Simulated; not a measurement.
# The cost of calculations on Cu4Te2

Cu4Te2 has 6 atoms, and is taken here with a charge of +1 and with spin multiplicity 2. A run at the RPA@PBE/def2-TZVP level (280 basis functions) finished in 26 s, on 4 threads of an Intel Xeon 6975P-C (Granite Rapids), building on an earlier run. Every run below took under a minute.

Neighbour distances: Cu–Te 2.48 to 2.56 Å, Cu–Cu 2.54 to 2.57 Å. Single points, computed with an electronic-structure code. Settings: unrestricted. Each one ran with 4 threads of an Intel Xeon 6975P-C (Granite Rapids).

| Method | Basis | Energy (hartree) | Correlation energy (hartree) | Wall time | Notes |
| --- | --- | --- | --- | --- | --- |
| PBE-D4 | def2-SVP (176 functions) | −7096.17960 | – | 19 s | core potential; started from an earlier run |
| r²SCAN-D4 | def2-SVP (176 functions) | −7097.33302 | – | 11 s | no search from other starts; core potential; started from an earlier run |
| HF | STO-3G (126 functions) | −19576.36407 | – | 35 s | no search from other starts |
| PBE0-D4 | def2-SVP (176 functions) | −7096.20513 | – | 9.0 s | no search from other starts; core potential; started from an earlier run |
| MP2 | def2-TZVP (280 functions) | −7092.33418 | −2.68078 | 46 s | 44 frozen orbitals; no search from other starts; core potential; started from an earlier run |
| RPA@PBE | def2-TZVP (280 functions) | −7092.71892 | −3.32241 | 26 s | 44 frozen orbitals; no search from other starts; core potential; started from an earlier run |

No ratio to PBE-D4/def2-SVP is drawn for the higher levels, since the runs differ in settings. ⟨S²⟩ of the unrestricted determinant reaches 6.76, against 0.75 for a pure spin state.

The RPA@PBE/def2-TZVP run was launched with `dft run in.yaml --threads 4 --pin off --events-out ev --progress --plain --max-ram 4787MiB`.

Times are wall-clock times, each measured once on a shared host, where other jobs can slow it. The program was a development build of December 2026, and later builds may differ in speed. Unless noted, its times include a search for a lower state from other starts. Results belong to these settings; their convergence is not shown here.
